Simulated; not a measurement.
# The cost of calculations on Si2NH5

Si2NH5 has 8 atoms, and is taken here as neutral and with spin multiplicity 1. A run at the CCSD(T)/def2-TZVPP level (185 basis functions) needed 13 s, on 4 threads of an Arm Neoverse V2. Every run below took under a minute.

Neighbour distances: Si–Si 2.35 Å, Si–N 1.60 Å, Si–H 1.48 to 1.49 Å, N–H 1.01 Å. The geometry need not be a minimum. Single points, computed with an electronic-structure code. Hardware for each run: 4 threads of an Arm Neoverse V2.

| Method | Basis | Energy (hartree) | Correlation energy (hartree) | HOMO–LUMO gap (eV) | Wall time | Notes |
| --- | --- | --- | --- | --- | --- | --- |
| BLYP-D4 | def2-TZVPP (185 functions) | −636.73539 | – | – | 0.90 s |  |
| PBE-D4 | def2-TZVPP (185 functions) | −636.37975 | – | – | 0.85 s |  |
| B97M-V | def2-TZVPP (185 functions) | −636.58601 | – | – | 3.5 s |  |
| r²SCAN-D4 | def2-TZVPP (185 functions) | −636.65872 | – | – | 1.9 s |  |
| B3LYP-D4 | def2-TZVPP (185 functions) | −636.80145 | – | – | 1.2 s |  |
| PBE0-D4 | def2-TZVPP (185 functions) | −636.43406 | – | 5.21 | 1.1 s |  |
| ωB97M-V | def2-TZVPP (185 functions) | −636.66679 | – | – | 3.7 s |  |
| PBE-QIDH | def2-TZVPP (185 functions) | −636.24772 | – | – | 2.0 s | 11 frozen orbitals |
| MP2 | def2-QZVPP (347 functions) | −635.73276 | −0.49092 | – | 6.5 s | 11 frozen orbitals |
| RPA@PBE | def2-TZVPP (185 functions) | −635.99509 | −0.82179 | – | 2.3 s | 11 frozen orbitals |
| CCSD(T) | def2-TZVPP (185 functions) | −635.74011 | −0.51937 | – | 13 s | 11 frozen orbitals |

With matching settings and hardware, PBE-QIDH/def2-TZVPP took about 0.59 times as long as B97M-V/def2-TZVPP, RPA@PBE/def2-TZVPP about 0.65 times and CCSD(T)/def2-TZVPP about 3.8 times. A ratio under one can come from fewer iterations or a quieter host. No ratio to B97M-V/def2-TZVPP is drawn for MP2/def2-QZVPP, since the runs differ in settings.

Neighbour distances at the start: Si–Si 2.31 Å, Si–N 1.62 Å, Si–H 1.46 to 1.47 Å, N–H 1.01 Å. Geometry optimisations, run with an electronic-structure code.

| Method | Basis | Energy (hartree) | Dipole (D) | Wall time | Hardware |
| --- | --- | --- | --- | --- | --- |
| PBE-D4 | def2-SVP (75 functions) | −636.10261 | 2.22 | 13 s | 1 thread, Intel Xeon at 2.7 GHz |
| r²SCAN-D4 | cc-pVDZ (75 functions) | −636.60670 | 2.37 | 22 s | 1 thread, Arm Neoverse V2 |
| PBE0-D4 | def2-TZVP (135 functions) | −636.43285 | 2.75 | 15 s | 2 threads, Arm Neoverse V2 |

No ratio to PBE-D4/def2-SVP is drawn for r²SCAN-D4/cc-pVDZ or PBE0-D4/def2-TZVP, since the runs differ in hardware and settings.

The CCSD(T)/def2-TZVPP run was launched with `dft run in.yaml --threads 4 --pin off --events-out ev --progress --plain --max-ram 9574MiB`.

Times are wall-clock times, each measured once on a shared host, where other jobs can slow it. The program was a development build of December 2026, and later builds may differ in speed. Unless noted, its times include a search for a lower state from other starts. The results hold for the settings shown, and need not be converged.
